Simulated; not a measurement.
CrSi11O24: results and run times by method

The system is a supercell of composition CrSi11O24 with a charge of −1 per cell. A run at the r²SCAN level (36 atoms, 3×3×4 k mesh) took 6.3 min, on 4 threads of an Arm Neoverse V2.

Starting cell: 36 atoms, edges of 10.087, 10.087 and 7.309 Å, angles of 113.4°, 113.4° and 115.1°, 12.58 Å³ per atom. Relaxation of the atoms, computed with an electronic-structure code. Further output: populations and field gradients. Settings: plane waves to 420 eV with PAW; a 3×3×4 k mesh; spin-polarised. PBE took 20 min on 4 threads of an Arm Neoverse V2. Result: gap 0.65 eV, net moment 3.00 μB.

Cell: 36 atoms, edges of 10.087, 10.087 and 7.309 Å, angles of 113.4°, 113.4° and 115.1°, 12.58 Å³ per atom. Its atoms' positions may differ from those above. Single point with forces, stress, populations, fields on a grid and field gradients, computed with an electronic-structure code. Settings: plane waves to 500 eV with PAW; a 3×3×4 k mesh; spin-polarised. r²SCAN took 6.3 min on 4 threads of an Arm Neoverse V2. Result: gap 1.59 eV, largest force 0.472 eV/Å, net moment 3.00 μB.

The r²SCAN run was launched with:
    dft run input.yaml --threads 4 --pin off --max-ram 10240MiB --backend cpu --events-out ev --progress --plain --runs-dir out

Each time is the wall time of a single run on a host shared with other jobs, which makes it rough. The program was a development build of December 2026, and later builds may differ in speed. With spin, its times can include a search for a lower state. Gaps lie between the cell's highest filled and lowest empty level on the k mesh. The results hold for the settings shown, and need not be converged.
